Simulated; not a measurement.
# How long does CCSD(T) take for WH2O2Cl4?

WH2O2Cl4 (SMILES [OH][W]([OH])([Cl])([Cl])([Cl])[Cl]) has 9 atoms, and is taken here as neutral and with spin multiplicity 1. A run at the CCSD(T)/def2-TZVPP level (314 basis functions) took 12 s, on one NVIDIA H100 GPU and 2 threads of an AMD EPYC 7R13 (Zen 3). Every run below took under a minute.

Neighbour distances: W–Cl 2.28 to 2.39 Å, W–O 1.84 Å, O–H 0.96 Å. Single points, computed with an electronic-structure code. Settings: core potential. Hardware for each run: one NVIDIA H100 GPU and 2 threads of an AMD EPYC 7R13 (Zen 3).

| Method | Basis | Energy (hartree) | Correlation energy (hartree) | HOMO–LUMO gap (eV) | Dipole (D) | Wall time | Notes |
| --- | --- | --- | --- | --- | --- | --- | --- |
| LDA | def2-TZVPP (314 functions) | −2052.85036 | – | 2.09 | – | 2.8 s |  |
| BLYP-D4 | def2-TZVPP (314 functions) | −2059.92805 | – | 2.08 | – | 3.2 s |  |
| B97M-V | def2-TZVPP (314 functions) | −2059.42015 | – | 2.48 | – | 5.5 s |  |
| r²SCAN-D4 | def2-TZVPP (314 functions) | −2059.80028 | – | 2.39 | 1.05 | 4.3 s | also forces |
| HSE06-D4 | def2-TZVPP (314 functions) | −2059.12567 | – | 3.17 | – | 3.9 s |  |
| PBE0-D4 | def2-TZVPP (314 functions) | −2059.16337 | – | 3.93 | – | 4.1 s |  |
| r²SCANh-D4 | def2-TZVPP (314 functions) | −2059.74934 | – | 3.07 | – | 2.7 s |  |
| B2PLYP | def2-TZVPP (314 functions) | −2059.19904 | – | – | – | 5.0 s | 22 frozen orbitals |
| MP2 | def2-QZVPP (535 functions) | −2057.60100 | −1.95773 | – | – | 4.3 s | 22 frozen orbitals |
| RPA@PBE | def2-TZVPP (314 functions) | −2058.14346 | −2.68972 | – | – | 5.0 s | 22 frozen orbitals |
| CCSD(T) | def2-TZVPP (314 functions) | −2057.45942 | −1.87574 | – | – | 12 s | 22 frozen orbitals |

No ratio to LDA/def2-TZVPP is drawn for the higher levels, because of different settings or a GPU on a shared host.

The CCSD(T)/def2-TZVPP run was launched with `dft run in.yaml --threads 2 --pin off --events-out ev --progress --plain --max-ram 20480MiB --backend cuda --devices 0, --max-vram 18GiB`.

Each time is the wall time of a single run on a host shared with other jobs, which makes it rough. Other jobs may have used the GPU too. The times of the program are those of a development build of December 2026. Unless noted, its times include a search for a lower state from other starts. Results belong to these settings; their convergence is not shown here.
